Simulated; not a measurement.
# MoH2O3ClF: results and run times by method

MoH2O3ClF (SMILES [O]=[Mo]([OH])([OH])([F])[Cl]) has 8 atoms, and is taken here as neutral and with spin multiplicity 3, which need not be its ground state. A run at the r²SCAN50/ANO-RCC-VTZP level (250 basis functions) finished in 73 s, on 4 threads of an Arm Neoverse V2. Every run below took under five minutes.

Neighbour distances: Mo–Cl 2.28 Å, Mo–F 1.87 Å, Mo–O 1.65 to 1.90 Å, O–H 0.96 Å. Single points with forces, run with an electronic-structure code. Each run used 4 threads of an Arm Neoverse V2.
- r²SCAN0-D4 (def2-TZVP, 213 functions; restricted open-shell; core potential): 3.6 min; energy −855.10617 hartree, dipole 3.93 D
- r²SCAN50 (ANO-RCC-VTZP, 250 functions; unrestricted; no search from other starts): 73 s; energy −4836.86284 hartree, dipole 4.60 D

No ratio is drawn from the two times, since the runs differ in settings.

The r²SCAN50/ANO-RCC-VTZP run was launched with `dft run in.yaml --threads 4 --pin off --events-out ev --progress --plain --max-ram 11315MiB`.

Each time is the wall time of a single run on a host shared with other jobs, which makes it rough. The times of the program are those of a development build of December 2026. Unless noted, its times include a search for a lower state from other starts. Results belong to these settings; their convergence is not shown here.
